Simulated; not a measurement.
# Na32GeF31 at 2 levels of theory: results, times and hardware

The system is a supercell of composition Na32GeF31 with a charge of −2 per cell. A run at the HSE06 level (64 atoms, 1×1×1 shifted k mesh) needed 37 s, on one NVIDIA H100 GPU and 4 threads of an AMD EPYC 7R13 (Zen 3). Every run below took under a minute.

Cell: 64 atoms, edges of 9.260 Å, angles of 90°, 12.41 Å³ per atom. Single point with forces, populations and analysis of states, computed with an electronic-structure code. Settings: plane waves to 420 eV with PAW; a 1×1×1 shifted k mesh; spin-polarised; symmetry off. HSE06 took 37 s on one NVIDIA H100 GPU and 4 threads of an AMD EPYC 7R13 (Zen 3). Result: gap 1.29 eV, largest force 0.144 eV/Å, net moment 1.00 μB.

Starting cell: 64 atoms, edges of 9.260 Å, angles of 90°, 12.41 Å³ per atom. Its atoms' positions may differ from those above. Relaxation of the atoms, computed with an electronic-structure code. Further output: populations. Settings: plane waves to 420 eV with PAW; a 1×1×1 shifted k mesh; spin-polarised; symmetry off. PBEsol took 9.4 s on one NVIDIA H100 GPU and 4 threads of an AMD EPYC 7R13 (Zen 3). Result: gap 0.32 eV, net moment 1.00 μB.

The HSE06 run was launched with `dft run in.yaml --threads 4 --pin off --max-ram 42750MiB --runs-dir r --events-out ev --progress --plain --backend cuda --devices 0, --max-vram 37GiB`.

Each time is the wall time of a single run on a host shared with other jobs, which makes it rough. Other jobs may have used the GPU too. The times of the program are those of a development build of December 2026. With spin, its times can include a search for a lower state. Gaps lie between the cell's highest filled and lowest empty level on the k mesh. Results belong to these settings; their convergence is not shown here.
